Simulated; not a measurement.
# C3H8GeS at 3 levels of theory: results, times and hardware

C3H8GeS (SMILES C=C(C)[S][GeH3]) has 13 atoms, and is taken here as neutral and with spin multiplicity 1. A run at the CCSD(T)/def2-SVP level (132 basis functions) finished in 8.7 s, on 4 threads of an Intel Xeon Platinum 8375C (Ice Lake). Every run below took under ten seconds.

Neighbour distances include: Ge–S 2.25 Å, C–S 1.80 Å, C–C 1.35 to 1.50 Å, Ge–H 1.55 Å. Single points, run with an electronic-structure code. Each one ran with 4 threads of an Intel Xeon Platinum 8375C (Ice Lake).

| Method | Basis | Energy (hartree) | Correlation energy (hartree) | Wall time | Notes |
| --- | --- | --- | --- | --- | --- |
| MP2 | def2-TZVPP (295 functions) | −2592.14562 | −0.94228 | 5.4 s | 17 frozen orbitals |
| CCSD(T) | def2-SVP (132 functions) | −2591.53636 | −0.86507 | 8.7 s | 17 frozen orbitals |

No cost ratio is given, since the runs differ in settings.

Another geometry was used too. Neighbour distances include: Ge–S 2.20 Å, C–S 1.80 Å, C–C 1.32 to 1.50 Å, Ge–H 1.50 Å. Single point, computed with an electronic-structure code. Settings: def2-SVP (132 functions); no search from other starts. r²SCAN-D4 took 1.1 s on 4 threads of an Intel Xeon Platinum 8375C (Ice Lake). Result: energy −2593.73177 hartree.

The CCSD(T)/def2-SVP run was launched with `dft run input.yaml --threads 4 --pin off --max-ram 7830MiB --events-out events.jsonl --progress --plain --runs-dir runs`.

Times are wall-clock times, each measured once on a host shared with other jobs, which makes it rough. The times of the program are those of a development build of December 2026. Unless noted, its times include a search for a lower state from other starts. Results belong to these settings; their convergence is not shown here.
